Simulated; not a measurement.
# The cost of calculations on CHCaFS

CHCaFS (SMILES C#[S][Ca][F]) has 5 atoms, and is taken here as neutral and with spin multiplicity 1. A run at the r²SCAN-D4/def2-SVP level (75 basis functions) needed 3.3 s, on 1 thread of an Arm Neoverse V1.

Neighbour distances: Ca–S 2.64 Å, Ca–F 1.86 Å, C–S 1.59 Å, C–H 1.10 Å. Single points, run with an electronic-structure code. Each one ran with 1 thread of an Arm Neoverse V1.

| Method | Basis | Energy (hartree) | Wall time | Notes |
| --- | --- | --- | --- | --- |
| r²SCAN-D4 | def2-SVP (75 functions) | −1213.87337 | 3.3 s | no search from other starts |
| HF | STO-3G (33 functions) | −1198.92739 | 0.26 s |  |

No cost ratio is given, since the runs differ in settings.

The r²SCAN-D4/def2-SVP run was launched with `dft run input.yaml --threads 1 --pin off --max-ram 2610MiB --events-out events.jsonl --progress --plain --runs-dir runs`.

Each time is the wall time of a single run on a shared host, where other jobs can slow it. The times of the program are those of a development build of December 2026. Unless noted, its times include a search for a lower state from other starts. Results belong to these settings; their convergence is not shown here.
